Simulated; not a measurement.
# Timings for C3H6N2: PBE and PBE0

C3H6N2 (SMILES CN1C=NC1) has 11 atoms, and is taken here as neutral and with spin multiplicity 1. A geometry optimisation at the PBE0-D4/def2-SVP level (100 basis functions) took 14 s, on 2 threads of an Intel Xeon Platinum 8581C (Emerald Rapids). Every run below took under a minute.

Neighbour distances at the start: C–N 1.32 to 1.48 Å, C–H 1.06 to 1.13 Å. Geometry optimisations, computed with an electronic-structure code. Settings: def2-SVP (100 functions).

| Method | Energy (hartree) | Dipole (D) | Wall time | Hardware |
| --- | --- | --- | --- | --- |
| PBE-D4 | −226.92426 | 2.97 | 9.0 s | 4 threads, Arm Neoverse V2 |
| PBE0-D4 | −226.93946 | 3.02 | 14 s | 2 threads, Intel Xeon Platinum 8581C (Emerald Rapids) |

No cost ratio is given, since the runs differ in hardware and settings.

The PBE0-D4 run was launched with `dft run input.yaml --threads 2 --pin off --max-ram 3072MiB --backend cpu --events-out ev --progress --plain --runs-dir out`.

Each time is the wall time of a single run on a host shared with other jobs, which makes it rough. The program was a development build of December 2026, and later builds may differ in speed. Unless noted, its times include a search for a lower state from other starts. Results belong to these settings; their convergence is not shown here.
